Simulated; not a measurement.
# Ge16 at 3 levels of theory: results, times and hardware

The system is an interface cell of composition Ge16. A run at the HSE06 level (16 atoms, 6×6×1 k mesh) finished in 59 s, on one NVIDIA H100 GPU and 2 threads of an AMD EPYC 7R13 (Zen 3). Every run below took under a minute.

Cell: 16 atoms, edges of 4.074, 4.074 and 26.632 Å, angles of 90°, 90° and 120°. Single points, computed with an electronic-structure code. Settings: plane waves to 420 eV with PAW (an earlier set); no spin polarisation. Each one ran with one NVIDIA H100 GPU and 2 threads of an AMD EPYC 7R13 (Zen 3).

| Method | k mesh | Gap (eV) | Wall time | Notes |
| --- | --- | --- | --- | --- |
| PBE-D3(BJ) | 9×9×1 | 0.06 | 22 s | also forces |
| HSE06 | 6×6×1 | 0.27 | 59 s |  |

No ratio is drawn from the two times, since the runs differ in settings.

Another structure of this composition, at the start: 16 atoms, edges of 3.998, 3.998 and 26.119 Å, angles of 90°, 90° and 120°. Relaxation of the atoms and part of the cell, run with an electronic-structure code. Settings: plane waves to 500 eV with PAW (an earlier set); a 9×9×2 k mesh; no spin polarisation. r²SCAN+rVV10 took 26 s on one NVIDIA H100 GPU and 2 threads of an AMD EPYC 7R13 (Zen 3). Result: gap 0.29 eV.

Times are wall-clock times, each measured once on a shared host, where other jobs can slow it. Other jobs may have used the GPU too. The times of the program are those of a development build of December 2026. Gaps lie between the cell's highest filled and lowest empty level on the k mesh. The results hold for the settings shown, and need not be converged.
